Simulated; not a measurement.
# The cost of calculations on C4H6O3

C4H6O3 (SMILES CC1C(=O)C1(O)O) has 13 atoms, and is taken here as neutral and with spin multiplicity 1. A geometry optimisation at the B3LYP-D4/cc-pVDZ level (128 basis functions) finished in 81 s, on 2 threads of an Arm Neoverse V1.

Neighbour distances at the start: C–O 1.25 to 1.45 Å, C–C 1.43 to 1.49 Å, O–H 0.94 to 0.97 Å, C–H 1.04 to 1.16 Å. Geometry optimisations, run with an electronic-structure code.
- BLYP-D4 (def2-SVP, 128 functions): 27 s on 2 threads of an AMD EPYC 9R14 (Zen 4); energy −381.26284 hartree, dipole 2.83 D
- B3LYP-D4 (cc-pVDZ, 128 functions): 81 s on 2 threads of an Arm Neoverse V1; energy −381.66759 hartree, dipole 2.82 D

No cost ratio is given, since the runs differ in hardware and settings.

The B3LYP-D4/cc-pVDZ run was launched with `dft run input.yaml --threads 2 --pin off --max-ram 3072MiB --backend cpu --events-out ev --progress --plain --runs-dir out`.

Each time is the wall time of a single run on a shared host, where other jobs can slow it. The program was a development build of December 2026, and later builds may differ in speed. Unless noted, its times include a search for a lower state from other starts. Results belong to these settings; their convergence is not shown here.
